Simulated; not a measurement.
# HgAl2S4: results and run times by method

The system is a crystal of composition HgAl2S4. A run at the HSE06 level (7 atoms, 4×4×4 k mesh) finished in 76 s, on one NVIDIA H100 GPU and 2 threads of an AMD EPYC 7R13 (Zen 3). Every run below took under five minutes.

Cell: 7 atoms, space group I-4, edges of 6.462 Å, angles of 128.8°, 128.8° and 75.3°, 22.76 Å³ per atom. Single points with forces, stress and bands on a path, computed with an electronic-structure code. Settings: no spin polarisation.
- PBE (plane waves to 420 eV with PAW; 6×6×6 mesh): 12 s on 2 threads of an AMD EPYC 7R13 (Zen 3); gap 2.11 eV, pressure 1.7 GPa, largest force 0.141 eV/Å
- r²SCAN (plane waves to 500 eV with PAW; 6×6×6 mesh; also fields on a grid): 18 s on 2 threads of an AMD EPYC 7R13 (Zen 3); gap 2.51 eV, pressure 0.0 GPa, largest force 0.001 eV/Å
- HSE06 (plane waves to 420 eV with PAW; 4×4×4 mesh; also fields on a grid): 76 s on one NVIDIA H100 GPU and 2 threads of an AMD EPYC 7R13 (Zen 3); gap 3.20 eV, pressure 0.0 GPa, largest force 0.071 eV/Å
- PBE0 (plane waves to 420 eV with PAW; 4×4×4 mesh; also fields on a grid): 42 s on one NVIDIA H100 GPU and 2 threads of an AMD EPYC 7R13 (Zen 3); gap 3.89 eV, pressure −0.2 GPa, largest force 0.074 eV/Å

No ratio to PBE is drawn for r²SCAN, HSE06 or PBE0, since the runs differ in hardware or settings.

Starting cell: 7 atoms, space group I-4, edges of 6.520 Å, angles of 128.8°, 128.8° and 75.3°, 23.38 Å³ per atom. Relaxations of cell and atoms, run with an electronic-structure code. Settings: a 6×6×6 k mesh; no spin polarisation. Hardware for each run: 2 threads of an AMD EPYC 7R13 (Zen 3).
- PBEsol (plane waves to 420 eV with PAW; also fields on a grid): 31 s; relaxed volume 22.12 Å³/atom, gap 2.16 eV
- r²SCAN (plane waves to 500 eV with PAW): 46 s; relaxed volume 22.76 Å³/atom, gap 2.51 eV

No cost ratio is given, since the runs differ in settings.

The r²SCAN (relaxation) run was launched with `dft run input.yaml --threads 2 --pin off --max-ram 29491MiB --backend cpu --events-out ev --progress --plain --runs-dir out`.

Each time is the wall time of a single run on a shared host, where other jobs can slow it. Other jobs may have used the GPU too. The times of the program are those of a development build of December 2026. Gaps are read on the k mesh, which can miss the band edges. Results belong to these settings; their convergence is not shown here.
